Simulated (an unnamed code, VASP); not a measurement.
The cost of calculations on BeBrF

The system is a crystal of composition BeBrF. A run at the r²SCAN level (6 atoms, 7×7×4 k mesh) finished in 4.5 min in VASP, with 1 MPI rank on an AMD EPYC 7R43 (Zen 3).

Starting cell: 6 atoms, space group P4/nmm, edges of 3.649, 3.649 and 7.623 Å, angles of 90°, 16.91 Å³ per atom. Relaxation of cell and atoms, computed with the unnamed code. Settings: plane waves to 420 eV with PAW; a 6×6×4 k mesh; no spin polarisation; PBE. Result: relaxed volume 17.59 Å³/atom, gap 3.02 eV.

Another cell: 6 atoms, space group P4/nmm, edges of 3.632, 3.632 and 6.972 Å, angles of 90°, 15.33 Å³ per atom. Single point with forces and stress, run with VASP 6.6.1. Settings: plane waves to 520 eV with PAW (Be, Br, F); a 7×7×4 k mesh; no spin polarisation. r²SCAN took 4.5 min with 1 MPI rank on an AMD EPYC 7R43 (Zen 3). Result: gap 1.59 eV, pressure −9.5 GPa, largest force 2.923 eV/Å.

The forces show that the atoms are well away from equilibrium. The time of r²SCAN includes a first step with PBE, which took 54 s. A busy host probably lengthened the run of r²SCAN.

Each step of the r²SCAN run was launched with:
    mpirun -np 1 vasp_std > vasp.out

Each time is the wall time of a single run on a host shared with other jobs, which makes it rough. The unnamed code was a development build of December 2026. Gaps are read on the k mesh, which can miss the band edges. Results belong to these settings; their convergence is not shown here.
